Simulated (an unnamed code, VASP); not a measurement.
# Sr2NbGaO6: results and run times by method

The system is a crystal of composition Sr2NbGaO6. A run at the r²SCAN level (10 atoms, 4×4×4 k mesh) took 12 s in the unnamed code, on 1 thread of an Arm Neoverse V2.

Cell: 10 atoms, space group Fm-3m, edges of 5.657 Å, angles of 60°, 12.80 Å³ per atom. Single points with forces and stress, run with the unnamed code. Settings: no spin polarisation.

| Method | Basis | k mesh | Gap (eV) | Pressure (GPa) | Largest force (eV/Å) | Wall time | Hardware | Notes |
| --- | --- | --- | --- | --- | --- | --- | --- | --- |
| PBE | PAW, 420 eV | 6×6×6 | 3.20 | −2.6 | 0.465 | 42 s | 2 threads, Arm Neoverse V1 | also Bader charges and fields on a grid |
| r²SCAN | PAW, 500 eV | 4×4×4 | 3.60 | −7.2 | 0.412 | 12 s | 1 thread, Arm Neoverse V2 |  |

No ratio is drawn from the two times, since the runs differ in hardware and settings.

The starting cell is the same as above. Relaxation of cell and atoms, computed with VASP 6.6.1. Settings: plane waves to 660 eV with PAW (Ga_d, Nb_sv, O, Sr_sv); a 4×4×4 k mesh; no spin polarisation. r²SCAN result: relaxed volume 12.32 Å³/atom, gap 3.80 eV.

The r²SCAN (unnamed code) run was launched with `dft run input.yaml --threads 1 --pin off --max-ram 2560MiB --backend cpu --events-out ev --progress --plain --runs-dir out`.

Each time is the wall time of a single run on a host shared with other jobs, which makes it rough. The times of the unnamed code are those of a development build of December 2026. Gaps are read on the k mesh, which can miss the band edges. Results belong to these settings; their convergence is not shown here.
